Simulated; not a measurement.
# GaSiH3OCl2 at 3 levels of theory: results, times and hardware

GaSiH3OCl2 (SMILES Cl[SiH2][O][GaH][Cl]) has 8 atoms, and is taken here as neutral and with spin multiplicity 1. A run at the CCSD(T)/def2-SVP level (115 basis functions) took 15 s, on 2 threads of an Arm Neoverse V1. Every run below took under a minute.

Neighbour distances include: Ga–Cl 2.14 Å, Ga–O 1.83 Å, Si–Cl 2.13 Å, Si–O 1.63 Å. Single points, computed with an electronic-structure code. Each run used 2 threads of an Arm Neoverse V1.
- MP2 (def2-TZVPP, 247 functions; 25 frozen orbitals): 9.3 s; energy −3209.01466 hartree, correlation energy −0.95588 hartree
- CCSD(T) (def2-SVP, 115 functions; 25 frozen orbitals): 15 s; energy −3208.09650 hartree, correlation energy −0.80669 hartree

No cost ratio is given, since the runs differ in settings.

Another geometry was used too. Neighbour distances include: Ga–Cl 2.07 Å, Ga–O 1.75 Å, Si–Cl 2.00 Å, Si–O 1.63 Å. Single point, computed with an electronic-structure code. Settings: def2-SVP (115 functions); no search from other starts. r²SCAN-D4 took 3.0 s on 2 threads of an Arm Neoverse V1. Result: energy −3211.13188 hartree, HOMO–LUMO gap 5.68 eV.

The CCSD(T)/def2-SVP run was launched with `dft run input.yaml --threads 2 --pin off --max-ram 5220MiB --events-out events.jsonl --progress --plain --runs-dir runs`.

Each time is the wall time of a single run on a host shared with other jobs, which makes it rough. The times of the program are those of a development build of December 2026. Unless noted, its times include a search for a lower state from other starts. The results hold for the settings shown, and need not be converged.
